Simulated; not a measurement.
# The cost of calculations on BSi2NH7F

BSi2NH7F (SMILES FBN[SiH2][SiH3]) has 12 atoms, and is taken here as neutral and with spin multiplicity 1. A run at the CCSD(T)/def2-SVP level (113 basis functions) took 11 s, on 2 threads of an Arm Neoverse V2. Every run below took under a minute.

Neighbour distances include: Si–Si 2.34 Å, Si–N 1.76 Å, B–F 1.34 Å, B–N 1.40 Å. Single points, run with an electronic-structure code. Each run used 2 threads of an Arm Neoverse V2.

| Method | Basis | Energy (hartree) | Correlation energy (hartree) | Wall time | Notes |
| --- | --- | --- | --- | --- | --- |
| MP2 | def2-TZVPP (275 functions) | −761.54556 | −0.80691 | 7.5 s | 13 frozen orbitals |
| CCSD(T) | def2-SVP (113 functions) | −761.02339 | −0.71216 | 11 s | 13 frozen orbitals |

No cost ratio is given, since the runs differ in settings.

Another geometry was used too. Neighbour distances include: Si–Si 2.31 Å, Si–N 1.75 Å, B–F 1.33 Å, B–N 1.39 Å. Single point, computed with an electronic-structure code. Settings: def2-SVP (113 functions); no search from other starts. r²SCAN-D4 took 2.4 s on 2 threads of an Arm Neoverse V2. Result: energy −762.27842 hartree, HOMO–LUMO gap 6.12 eV.

The CCSD(T)/def2-SVP run was launched with `dft run input.yaml --threads 2 --pin off --max-ram 4350MiB --events-out events.jsonl --progress --plain --runs-dir runs`.

Times are wall-clock times, each measured once on a host shared with other jobs, which makes it rough. The times of the program are those of a development build of December 2026. Unless noted, its times include a search for a lower state from other starts. Results belong to these settings; their convergence is not shown here.
